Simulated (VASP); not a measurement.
# Mg16Se3S13 at 2 levels of theory: results, times and hardware

The system is a periodic cell of composition Mg16Se3S13. A run at the HSE06 level (64 atoms, 1×1×1 shifted k mesh) finished in 22 min in VASP, on one NVIDIA H100 GPU and 1 MPI rank on an AMD EPYC 7R13 (Zen 3).

Cell: 64 atoms, space group P1, edges of 10.469 Å, angles of 90°, 17.93 Å³ per atom. Single points with forces and stress, computed with VASP 6.6.1. Settings: plane waves to 520 eV with PAW (Mg, S, Se); a 1×1×1 shifted k mesh; no spin polarisation; symmetry off.
- PBEsol: 17 min with 1 MPI rank on an Intel Xeon Platinum 8488C (Sapphire Rapids); gap 3.00 eV, pressure −0.2 GPa, largest force 0.020 eV/Å
- HSE06 (PRECFOCK = Fast): 22 min on one NVIDIA H100 GPU and 1 MPI rank on an AMD EPYC 7R13 (Zen 3); gap 4.01 eV, pressure 0.3 GPa, largest force 0.031 eV/Å

No cost ratio is given, since the runs differ in hardware. From PBEsol to HSE06 the gap goes from 3.00 to 4.01 eV. The time of HSE06 includes a first step with PBE, which took 79 s.

Each step of the HSE06 run was launched with `mpirun -np 1 vasp_std > vasp.out`.

Each time is the wall time of a single run on a host shared with other jobs, which makes it rough. Other jobs may have used the GPU too. Gaps are read on the k mesh, which can miss the band edges. Results belong to these settings; their convergence is not shown here.
